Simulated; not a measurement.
# Mg6ZrN: results and run times by method

The system is a crystal of composition Mg6ZrN. A run at the r²SCAN level (8 atoms, 14×14×14 k mesh) took 1.9 min, on 1 thread of an Intel Xeon Platinum 8375C (Ice Lake). Every run below took under ten minutes.

Cell: 8 atoms, space group I4/mmm, edges of 16.035 Å, angles of 168.6°, 168.6° and 16.1°, 20.13 Å³ per atom. Single points with forces and stress, computed with an electronic-structure code. Settings: a 14×14×14 k mesh; no spin polarisation. Each one ran with 1 thread of an Intel Xeon Platinum 8375C (Ice Lake).

| Method | Basis | Gap (eV) | Pressure (GPa) | Largest force (eV/Å) | Wall time | Notes |
| --- | --- | --- | --- | --- | --- | --- |
| PBE | PAW, 420 eV | none | 0.0 | 0.002 | 5.0 min | also bands on a path, DOS, Bader charges, populations and fields on a grid |
| r²SCAN | PAW, 500 eV | none | −0.8 | 0.049 | 1.9 min |  |

No ratio is drawn from the two times, since the runs differ in settings.

The r²SCAN run was launched with `dft run input.yaml --threads 1 --pin off --max-ram 2560MiB --backend cpu --events-out ev --progress --plain --runs-dir out`.

Each time is the wall time of a single run on a shared host, where other jobs can slow it. The times of the program are those of a development build of December 2026. Results belong to these settings; their convergence is not shown here.
